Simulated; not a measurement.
# Timings for SrNi2As2: LDA, r²SCAN and more

The system is a crystal of composition SrNi2As2. A relaxation of cell and atoms at the r²SCAN level (5 atoms, 12×12×12 k mesh) needed 10 min, on 2 threads of an AMD EPYC (Zen 3).

Starting cell: 5 atoms, space group I4/mmm, edges of 5.897 Å, angles of 138.8°, 138.8° and 59.7°, 17.61 Å³ per atom. Relaxations of cell and atoms, computed with an electronic-structure code. Settings: a 12×12×12 k mesh; no spin polarisation. Each run used 2 threads of an AMD EPYC (Zen 3).
- LDA (plane waves to 420 eV with PAW): 3.7 min; relaxed volume 16.57 Å³/atom, no gap
- PBEsol (plane waves to 420 eV with PAW): 2.5 min; relaxed volume 17.12 Å³/atom, no gap
- r²SCAN (plane waves to 500 eV with PAW): 10 min; relaxed volume 18.21 Å³/atom, no gap

No ratio to LDA is drawn for r²SCAN, since the runs differ in settings.

The r²SCAN run was launched with `dft run input.yaml --threads 2 --pin off --max-ram 5120MiB --backend cpu --events-out ev --progress --plain --runs-dir out`.

Times are wall-clock times, each measured once on a host shared with other jobs, which makes it rough. The program was a development build of December 2026, and later builds may differ in speed. The results hold for the settings shown, and need not be converged.
